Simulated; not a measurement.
# How long does r²SCAN take for SrWO4?

The system is a periodic cell of composition SrWO4. A relaxation of cell and atoms at the r²SCAN+rVV10 level (6 atoms, 6×6×6 k mesh) took 3.1 min, on 2 threads of an Arm Neoverse V2.

Starting cell: 6 atoms, edges of 6.764 Å, angles of 120.3°, 120.3° and 89.5°, 36.31 Å³ per atom. Relaxation of cell and atoms, computed with an electronic-structure code. Further output: fields on a grid. Settings: plane waves to 500 eV with PAW; a 6×6×6 k mesh; no spin polarisation. r²SCAN+rVV10 took 3.1 min on 2 threads of an Arm Neoverse V2. Result: relaxed volume 36.60 Å³/atom, gap 5.39 eV.

Starting cell: 6 atoms, space group I-4, edges of 5.112 Å, angles of 123.8°, 123.8° and 83.5°, 14.72 Å³ per atom. Relaxation of cell and atoms, computed with an electronic-structure code. Further output: fields on a grid. Settings: plane waves to 420 eV with PAW; a 6×6×6 k mesh; no spin polarisation. PBEsol took 4.0 min on 2 threads of an Arm Neoverse V2. Result: relaxed volume 36.31 Å³/atom, gap 4.98 eV.

The r²SCAN+rVV10 run was launched with `dft run input.yaml --threads 2 --pin off --max-ram 2211MiB --backend cpu --events-out ev --progress --plain --runs-dir out`.

Times are wall-clock times, each measured once on a host shared with other jobs, which makes it rough. The times of the program are those of a development build of December 2026. Gaps are read on the k mesh, which can miss the band edges. The results hold for the settings shown, and need not be converged.
